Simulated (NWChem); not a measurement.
# The cost of calculations on B2PH4F

B2PH4F (SMILES BPBF) has 8 atoms, and is taken here as neutral and with spin multiplicity 1. A run at the MP2/6-31+G* level (84 basis functions) took 32 s in NWChem, on 1 thread of an AMD EPYC 9R45 (Zen 5). Every run below took under a minute.

Neighbour distances: B–P 1.81 to 1.83 Å, B–F 1.32 Å, P–H 1.38 Å, B–H 1.17 Å. Single points with forces, run with NWChem 7.3.0. Each one ran with 1 thread of an AMD EPYC 9R45 (Zen 5).
- PBE (6-311G**, 104 functions): 21 s; energy −493.02686 hartree, HOMO–LUMO gap 4.01 eV, dipole 0.46 D
- HF (3-21G, 48 functions): 2.6 s; energy −489.34329 hartree, HOMO–LUMO gap 11.93 eV, dipole 0.88 D
- B3LYP (6-31G*, 72 functions; Cartesian functions): 23 s; energy −493.33575 hartree, HOMO–LUMO gap 5.62 eV, dipole 0.41 D
- MP2 (6-31+G*, 84 functions; 8 frozen orbitals): 32 s; energy −492.32242 hartree, correlation energy −0.42993 hartree

No ratio to PBE/6-311G** is drawn for B3LYP/6-31G* or MP2/6-31+G*, since the runs differ in settings.

The MP2/6-31+G* run was launched with `nwchem run.nw > run.out`.

Each time is the wall time of a single run on a shared host, where other jobs can slow it. The results hold for the settings shown, and need not be converged.
